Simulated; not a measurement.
# Timings for CH3AlO2: PBE, CCSD(T) and more

CH3AlO2 has 7 atoms, and is taken here with a charge of +1 and with spin multiplicity 2. A run at the CCSD(T)/def2-TZVPP level (177 basis functions) finished in 91 s, on 2 threads of an Intel Xeon Platinum 8581C (Emerald Rapids). Every run below took under five minutes.

Neighbour distances include: Al–O 1.92 Å, Al–C 2.24 Å, C–O 1.26 Å, Al–H 1.58 Å. Single points, run with an electronic-structure code. Settings: unrestricted. Hardware for each run: 2 threads of an Intel Xeon Platinum 8581C (Emerald Rapids).

| Method | Basis | Energy (hartree) | Correlation energy (hartree) | Wall time | Notes |
| --- | --- | --- | --- | --- | --- |
| PBE-D4 | def2-TZVPP (177 functions) | −432.20977 | – | 12 s |  |
| r²SCAN-D4 | def2-TZVPP (177 functions) | −432.42636 | – | 28 s |  |
| B3LYP-D4 | def2-TZVPP (177 functions) | −432.57185 | – | 14 s |  |
| PBE0-D4 | def2-TZVPP (177 functions) | −432.22187 | – | 7.5 s |  |
| ωB97M-V | def2-TZVPP (177 functions) | −432.46194 | – | 14 s |  |
| B2PLYP | def2-TZVPP (177 functions) | −432.29505 | – | 11 s | 8 frozen orbitals |
| MP2 | def2-QZVPP (331 functions) | −431.77812 | −0.72214 | 49 s | 8 frozen orbitals |
| CCSD(T) | def2-TZVPP (177 functions) | −431.75632 | −0.71678 | 91 s | 8 frozen orbitals |

No ratio to PBE-D4/def2-TZVPP is drawn for the higher levels, because of different settings or searches for a lower state.

The CCSD(T)/def2-TZVPP run was launched with `dft run in.yaml --threads 2 --pin off --events-out ev --progress --plain --max-ram 4352MiB`.

Times are wall-clock times, each measured once on a shared host, where other jobs can slow it. The program was a development build of December 2026, and later builds may differ in speed. Unless noted, its times include a search for a lower state from other starts. The results hold for the settings shown, and need not be converged.
